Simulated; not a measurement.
CuN at 11 levels of theory: results, times and hardware

CuN has 2 atoms, and is taken here as neutral and with spin multiplicity 5, which need not be its ground state. A run at the B2PLYP/def2-QZVPP level (157 basis functions) finished in 7.0 s, on one NVIDIA H100 GPU and 2 threads of an AMD EPYC 7R13 (Zen 3).

Neighbour distances: Cu–N 1.81 Å. Single points, computed with an electronic-structure code. Settings: unrestricted.

Method   Basis                       Energy (hartree)  Correlation energy (hartree)  Wall time  Hardware                                            Notes
BLYP     def2-QZVPP (157 functions)  −1695.24837       –                             9.0 s      1 × NVIDIA H100 + 2 threads, AMD EPYC 7R13 (Zen 3)
PBE      def2-QZVPP (157 functions)  −1694.84944       –                             10 s       1 × NVIDIA H100 + 2 threads, AMD EPYC 7R13 (Zen 3)
B97M-V   def2-QZVPP (157 functions)  −1694.79766       –                             2.4 s      1 × NVIDIA H100 + 2 threads, AMD EPYC 7R13 (Zen 3)
r²SCAN   def2-QZVPP (157 functions)  −1695.11778       –                             7.0 s      1 × NVIDIA H100 + 2 threads, AMD EPYC 7R13 (Zen 3)
HF       def2-QZVPP (157 functions)  −1693.34830       –                             26 s       1 thread, AMD EPYC 7R13 (Zen 3)
B3LYP    def2-QZVPP (157 functions)  −1695.19715       –                             5.5 s      1 × NVIDIA H100 + 2 threads, AMD EPYC 7R13 (Zen 3)
PBE0     def2-QZVPP (157 functions)  −1694.83824       –                             6.5 s      1 × NVIDIA H100 + 2 threads, AMD EPYC 7R13 (Zen 3)
ωB97M-V  def2-QZVPP (157 functions)  −1695.03112       –                             6.0 s      1 × NVIDIA H100 + 2 threads, AMD EPYC 7R13 (Zen 3)
B2PLYP   def2-QZVPP (157 functions)  −1694.82766       –                             7.0 s      1 × NVIDIA H100 + 2 threads, AMD EPYC 7R13 (Zen 3)  10 frozen orbitals
MP2      STO-3G (23 functions)       −1674.21726       −0.04461                      0.39 s     1 thread, AMD EPYC 7B13 (Zen 3)                     no frozen orbitals; no search from other starts; also forces
RPA@PBE  def2-SVP (45 functions)     −1693.50327       −0.59086                      2.3 s      1 thread, AMD EPYC 7B13 (Zen 3)                     10 frozen orbitals

No ratio to PBE/def2-QZVPP is drawn for the higher levels, because of different hardware or settings or searches for a lower state. ⟨S²⟩ of the unrestricted determinant reaches 7.31, against 6.00 for a pure spin state.

The B2PLYP/def2-QZVPP run was launched with:
    dft run in.yaml --threads 2 --pin off --events-out ev --progress --plain --max-ram 24576MiB --backend cuda --devices 0, --max-vram 18GiB

Each time is the wall time of a single run on a shared host, where other jobs can slow it. Other jobs may have used the GPU too. The times of the program are those of a development build of December 2026. Unless noted, its times include a search for a lower state from other starts. The results hold for the settings shown, and need not be converged.
